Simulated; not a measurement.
# C2H7FSi2: results and run times by method

C2H7FSi2 (SMILES C=C([SiH3])[SiH2]F) has 12 atoms, and is taken here as neutral and with spin multiplicity 3, which need not be its ground state. A run at the r²SCAN-D4/def2-SVP level (113 basis functions) took 4.8 s, on 2 threads of an Intel Xeon at 2.7 GHz. Every run below took under ten seconds.

Neighbour distances include: Si–F 1.60 Å, Si–C 1.85 to 1.87 Å, C–C 1.34 Å, Si–H 1.48 to 1.49 Å. Single point, computed with an electronic-structure code. Settings: def2-SVPD (167 functions); unrestricted. BLYP-D4 took 8.0 s on 4 threads of an Arm Neoverse V1. Result: energy −758.76951 hartree.

Another geometry was used too. Neighbour distances include: Si–F 1.61 Å, Si–C 1.88 to 1.89 Å, C–C 1.33 Å, Si–H 1.46 to 1.47 Å. Single point, computed with an electronic-structure code. Settings: def2-SVP (113 functions); unrestricted; no search from other starts. r²SCAN-D4 took 4.8 s on 2 threads of an Intel Xeon at 2.7 GHz. Result: energy −758.66089 hartree.

The r²SCAN-D4/def2-SVP run was launched with `dft run input.yaml --threads 2 --pin off --max-ram 4350MiB --events-out events.jsonl --progress --plain --runs-dir runs`.

Each time is the wall time of a single run on a host shared with other jobs, which makes it rough. The program was a development build of December 2026, and later builds may differ in speed. Unless noted, its times include a search for a lower state from other starts. Results belong to these settings; their convergence is not shown here.
